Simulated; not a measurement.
# AlH3Cl2F2 at 12 levels of theory: results, times and hardware

AlH3Cl2F2 has 8 atoms, and is taken here as neutral and with spin multiplicity 1. A run at the CCSD(T)/def2-TZVPP level (230 basis functions) needed 2.3 min, on 4 threads of an Arm Neoverse V1. Every run below took under five minutes.

Neighbour distances: Al–Cl 2.09 Å, Al–F 1.89 Å, Al–H 1.63 Å, F–H 0.99 to 1.01 Å. No bond of normal length joins AlH2Cl2F and HF, which come within 1.31 Å. The geometry need not be a minimum. Single points, computed with an electronic-structure code. Each one ran with 4 threads of an Arm Neoverse V1.

| Method | Basis | Energy (hartree) | Correlation energy (hartree) | HOMO–LUMO gap (eV) | Wall time | Notes |
| --- | --- | --- | --- | --- | --- | --- |
| BLYP-D4 | def2-TZVPP (230 functions) | −1364.60979 | – | – | 1.9 s |  |
| PBE-D4 | def2-TZVPP (230 functions) | −1363.92133 | – | – | 2.0 s |  |
| B97M-V | def2-TZVPP (230 functions) | −1364.25344 | – | – | 8.5 s |  |
| r²SCAN-D4 | def2-TZVPP (230 functions) | −1364.45914 | – | – | 4.4 s |  |
| HF | STO-3G (40 functions) | −1346.15023 | – | – | 0.15 s |  |
| B3LYP-D4 | def2-TZVPP (230 functions) | −1364.68768 | – | – | 2.7 s |  |
| PBE0-D4 | def2-TZVPP (230 functions) | −1364.01841 | – | 8.86 | 3.4 s |  |
| ωB97M-V | def2-TZVPP (230 functions) | −1364.50528 | – | – | 9.0 s |  |
| B2PLYP | def2-TZVPP (230 functions) | −1364.14156 | – | – | 5.5 s | 17 frozen orbitals |
| MP2 | def2-QZVPP (414 functions) | −1362.98101 | −1.11018 | – | 17 s | 17 frozen orbitals |
| RPA@PBE | def2-TZVPP (230 functions) | −1363.35760 | −1.59305 | – | 4.7 s | 17 frozen orbitals |
| CCSD(T) | def2-TZVPP (230 functions) | −1362.91672 | −1.08797 | – | 2.3 min | 17 frozen orbitals |

At the same numerical settings on the same kind of machine, B2PLYP/def2-TZVPP took about 2.7 times as long as PBE-D4/def2-TZVPP, RPA@PBE/def2-TZVPP about 2.3 times and CCSD(T)/def2-TZVPP about 69 times. No ratio to PBE-D4/def2-TZVPP is drawn for MP2/def2-QZVPP, since the runs differ in settings.

The CCSD(T)/def2-TZVPP run was launched with `dft run in.yaml --threads 4 --pin off --events-out ev --progress --plain --max-ram 9574MiB`.

Each time is the wall time of a single run on a host shared with other jobs, which makes it rough. The program was a development build of December 2026, and later builds may differ in speed. Unless noted, its times include a search for a lower state from other starts. The results hold for the settings shown, and need not be converged.
